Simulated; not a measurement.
# C3H4LiMg: results and run times by method

C3H4LiMg (SMILES [CH]12[LiH]34<-[CH]15[CH]3[Mg]245) has 9 atoms, and is taken here as neutral and with spin multiplicity 2. A run at the r²SCAN-D4/def2-SVP level (89 basis functions) needed 9.0 s, on 2 threads of an Arm Neoverse N1. Every run below took under ten seconds.

Neighbour distances include: Mg–C 2.07 to 2.39 Å, Li–Mg 2.73 Å, C–C 1.38 Å, Li–C 2.11 to 2.31 Å. Single points, computed with an electronic-structure code. Settings: unrestricted. Each run used 2 threads of an Arm Neoverse N1.

| Method | Basis | Energy (hartree) | Wall time | Notes |
| --- | --- | --- | --- | --- |
| r²SCAN-D4 | def2-SVP (89 functions) | −323.88663 | 9.0 s | no search from other starts |
| HF | STO-3G (33 functions) | −318.87622 | 0.42 s |  |

No ratio is drawn from the two times, since the runs differ in settings. ⟨S²⟩ of the unrestricted determinant reaches 0.96, against 0.75 for a pure spin state.

The r²SCAN-D4/def2-SVP run was launched with `dft run input.yaml --threads 2 --pin off --max-ram 4350MiB --events-out events.jsonl --progress --plain --runs-dir runs`.

Times are wall-clock times, each measured once on a shared host, where other jobs can slow it. The program was a development build of December 2026, and later builds may differ in speed. Unless noted, its times include a search for a lower state from other starts. Results belong to these settings; their convergence is not shown here.
